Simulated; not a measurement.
The cost of calculations on W5Co

W5Co has 6 atoms, and is taken here with a charge of +1 and with spin multiplicity 1. A run at the RPA@PBE/def2-TZVP level (245 basis functions) took 1.8 min, on 4 threads of an Arm Neoverse V1, building on an earlier run.

Neighbour distances: W–W 2.39 to 3.51 Å, W–Co 2.23 to 3.51 Å. Single points, run with an electronic-structure code. Settings: def2-TZVP (245 functions); no search from other starts; core potential; started from an earlier run. Each one ran with 4 threads of an Arm Neoverse V1.

Method     Energy (hartree)  Correlation energy (hartree)  HOMO–LUMO gap (eV)  Wall time  Notes
PBE-D4     −1718.06501       –                             0.29                11 s       also forces
revPBE-D4  −1718.35148       –                             0.32                9.5 s
r²SCAN-D4  −1718.14722       –                             0.49                21 s
BHLYP-D4   −1717.00563       –                             3.26                83 s
PBE0-D4    −1717.63395       –                             2.28                30 s
B2PLYP     −1717.17895       –                             –                   2.1 min    5 frozen orbitals
MP2        −1715.83895       −3.34049                      –                   1.9 min    5 frozen orbitals
RPA@PBE    −1716.10227       −3.88112                      –                   1.8 min    5 frozen orbitals

No ratio to PBE-D4 is drawn for the higher levels, since the runs differ in settings.

The RPA@PBE run was launched with:
    dft run in.yaml --threads 4 --pin off --events-out ev --progress --plain --max-ram 4787MiB

Times are wall-clock times, each measured once on a shared host, where other jobs can slow it. The program was a development build of December 2026, and later builds may differ in speed. Results belong to these settings; their convergence is not shown here.
